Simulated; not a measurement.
Timings for TiSi8O16: PBE, r²SCAN and more

The system is a supercell of composition TiSi8O16 with a charge of +1 per cell. A run at the r²SCAN level (25 atoms, 1×1×1 shifted k mesh) finished in 13 s, on 8 threads of an Intel Xeon Platinum 8259CL (Cascade Lake).

Cell: 25 atoms, edges of 8.726, 8.726 and 7.186 Å, angles of 65.7°, 65.7° and 48.6°, 14.65 Å³ per atom. Single points with forces, computed with an electronic-structure code. Settings: a 1×1×1 shifted k mesh; spin-polarised; total moment held. Each run used 8 threads of an Intel Xeon Platinum 8259CL (Cascade Lake).

Method  Basis                         Gap (eV)  Largest force (eV/Å)  Net moment (μB)  Wall time
LDA     PAW (an earlier set), 420 eV  0.23      –                     1.00             4.9 s
PBE     PAW (an earlier set), 550 eV  0.76      0.019                 1.00             8.1 s
r²SCAN  PAW (an earlier set), 500 eV  1.06      0.393                 1.00             13 s

No ratio to PBE is drawn for r²SCAN, since the runs differ in settings.

The r²SCAN run was launched with:
    dft run input.yaml --threads 8 --pin off --max-ram 18841MiB --backend cpu --events-out ev --progress --plain --runs-dir out

Each time is the wall time of a single run on a host shared with other jobs, which makes it rough. The times of the program are those of a development build of December 2026. With spin, its times can include a search for a lower state. Gaps lie between the cell's highest filled and lowest empty level on the k mesh. The 1×1×1 mesh is coarse, and a denser one would cost more. Some runs may not have reached the lowest state. The results hold for the settings shown, and need not be converged.
